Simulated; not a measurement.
# Timings for CH6FInOSi: HF and r²SCAN

CH6FInOSi has 11 atoms, and is taken here as neutral and with spin multiplicity 1. A run at the r²SCAN-D4/def2-SVP level (116 basis functions) needed 1.3 s, on 2 threads of an Intel Xeon 6975P-C (Granite Rapids).

Neighbour distances include: In–Si 3.15 Å, In–F 1.98 Å, In–O 2.60 Å, In–C 2.23 Å. Single points, computed with an electronic-structure code. Hardware for each run: 2 threads of an Intel Xeon 6975P-C (Granite Rapids).
- r²SCAN-D4 (def2-SVP, 116 functions; no search from other starts; core potential): 1.3 s; energy −696.15127 hartree, HOMO–LUMO gap 5.23 eV
- HF (STO-3G, 57 functions): 0.38 s; energy −6181.30427 hartree

No ratio is drawn from the two times, since the runs differ in settings.

The r²SCAN-D4/def2-SVP run was launched with `dft run input.yaml --threads 2 --pin off --max-ram 4350MiB --events-out events.jsonl --progress --plain --runs-dir runs`.

Each time is the wall time of a single run on a host shared with other jobs, which makes it rough. The program was a development build of December 2026, and later builds may differ in speed. Unless noted, its times include a search for a lower state from other starts. Results belong to these settings; their convergence is not shown here.
